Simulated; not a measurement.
# What HF and r²SCAN cost for InGaNHF2

InGaNHF2 has 6 atoms, and is taken here as neutral and with spin multiplicity 1. A run at the r²SCAN-D4/def2-SVP level (105 basis functions) took 0.93 s, on 2 threads of an Intel Xeon 6975P-C (Granite Rapids).

Neighbour distances include: In–F 2.07 Å, In–N 2.55 Å, Ga–F 1.78 Å, Ga–N 1.82 Å. Single points, computed with an electronic-structure code. Each run used 2 threads of an Intel Xeon 6975P-C (Granite Rapids).
- r²SCAN-D4 (def2-SVP, 105 functions; no search from other starts; core potential): 0.93 s; energy −2369.56575 hartree, HOMO–LUMO gap 2.08 eV
- HF (STO-3G, 61 functions): 0.79 s; energy −7834.01440 hartree

No cost ratio is given, since the runs differ in settings.

The r²SCAN-D4/def2-SVP run was launched with `dft run input.yaml --threads 2 --pin off --max-ram 4350MiB --events-out events.jsonl --progress --plain --runs-dir runs`.

Times are wall-clock times, each measured once on a shared host, where other jobs can slow it. The times of the program are those of a development build of December 2026. Unless noted, its times include a search for a lower state from other starts. Results belong to these settings; their convergence is not shown here.
